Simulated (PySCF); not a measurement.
# GdBr2 at 2 levels of theory: results, times and hardware

GdBr2 has 3 atoms, and is taken here as neutral and with spin multiplicity 1. A run at the TPSSh level (95 basis functions) finished in 5.8 s in PySCF, on 2 threads of an Arm Neoverse V1, building on an earlier run.

Neighbour distances: Gd–Br 2.78 Å. Single points with forces, computed with PySCF 2.14.0. Settings: Gd lcecp-0-SVP with ECP54, Br def2-SVP (95 functions); density fitting; 8 f electrons in the core, outside the multiplicity; started from an earlier run. Each one ran with 2 threads of an Arm Neoverse V1.

| Method | Energy (hartree) | HOMO–LUMO gap (eV) | Dipole (D) | Wall time |
| --- | --- | --- | --- | --- |
| BLYP | −5177.77605 | 3.07 | 3.61 | 4.5 s |
| TPSSh | −5177.59643 | 4.31 | 3.82 | 5.8 s |

No cost ratio is given, because of a start from an earlier run.

The TPSSh run was launched with `OMP_NUM_THREADS=2 python run.py`.

Times are wall-clock times, each measured once on a host shared with other jobs, which makes it rough. The results hold for the settings shown, and need not be converged.
